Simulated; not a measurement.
# What PBE and HSE06 cost for In2SbN

The system is a crystal of composition In2SbN. A run at the HSE06 level (4 atoms, 4×4×4 k mesh) took 33 s, on 4 threads of an Arm Neoverse V1. Every run below took under five minutes.

Cell: 4 atoms, space group R3m, edges of 7.412 Å, angles of 31.1°, 24.15 Å³ per atom. Single points with forces and stress, run with an electronic-structure code. Settings: no spin polarisation.

| Method | Basis | k mesh | Gap (eV) | Pressure (GPa) | Largest force (eV/Å) | Wall time | Hardware | Notes |
| --- | --- | --- | --- | --- | --- | --- | --- | --- |
| PBE | PAW, 420 eV | 8×8×8 | none | 2.2 | 0.223 | 26 s | 2 threads, Arm Neoverse N1 | also bands on a path |
| r²SCAN | PAW, 500 eV | 6×6×6 | none | 0.1 | 0.242 | 6.6 s | 4 threads, Arm Neoverse V1 |  |
| HSE06 | PAW, 420 eV | 4×4×4 | none | −0.4 | 0.111 | 33 s | 4 threads, Arm Neoverse V1 |  |

No ratio to PBE is drawn for r²SCAN or HSE06, since the runs differ in hardware and settings.

Starting cell: 4 atoms, space group R3m, edges of 7.619 Å, angles of 30.3°, 24.89 Å³ per atom. Relaxation of cell and atoms, run with an electronic-structure code. Settings: plane waves to 500 eV with PAW; an 8×8×8 k mesh; no spin polarisation. r²SCAN took 4.1 min on 2 threads of an Arm Neoverse N1. Result: relaxed volume 24.15 Å³/atom, no gap.

The HSE06 run was launched with `dft run input.yaml --threads 4 --pin off --max-ram 3686MiB --backend cpu --events-out ev --progress --plain --runs-dir out`.

Times are wall-clock times, each measured once on a host shared with other jobs, which makes it rough. The times of the program are those of a development build of December 2026. The 4×4×4 mesh is coarse, and a denser one would cost more. Results belong to these settings; their convergence is not shown here.
